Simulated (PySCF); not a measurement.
# Timings for C6H9NS: mPW1PW91 and PBE0

C6H9NS (SMILES CC(C)c1cscn1) has 17 atoms, and is taken here as neutral and with spin multiplicity 1. A TDDFT calculation at the PBE0/def2-SVPD level (239 basis functions) finished in 38 s in PySCF, on 1 thread of an Arm Neoverse V2. Every run below took under a minute.

Neighbour distances: C–S 1.72 to 1.74 Å, C–N 1.28 to 1.36 Å, C–C 1.36 to 1.53 Å, C–H 1.07 to 1.10 Å. TDDFT calculations with polarisability, computed with PySCF 2.14.0 (with in-house routines). Settings: density fitting. Each one ran with 1 thread of an Arm Neoverse V2.
- PBE0 (def2-SVPD, 239 functions; 6 singlets and 2 triplets): 38 s; lowest singlet excitation 5.44 eV, HOMO–LUMO gap 6.31 eV
- mPW1PW91 (pcSseg-0, 94 functions; 1 singlet; Tamm–Dancoff): 6.5 s; lowest singlet excitation 5.29 eV, HOMO–LUMO gap 6.57 eV

No ratio is drawn from the two times, since the runs differ in settings.

Each time is the wall time of a single run on a shared host, where other jobs can slow it. Results belong to these settings; their convergence is not shown here.
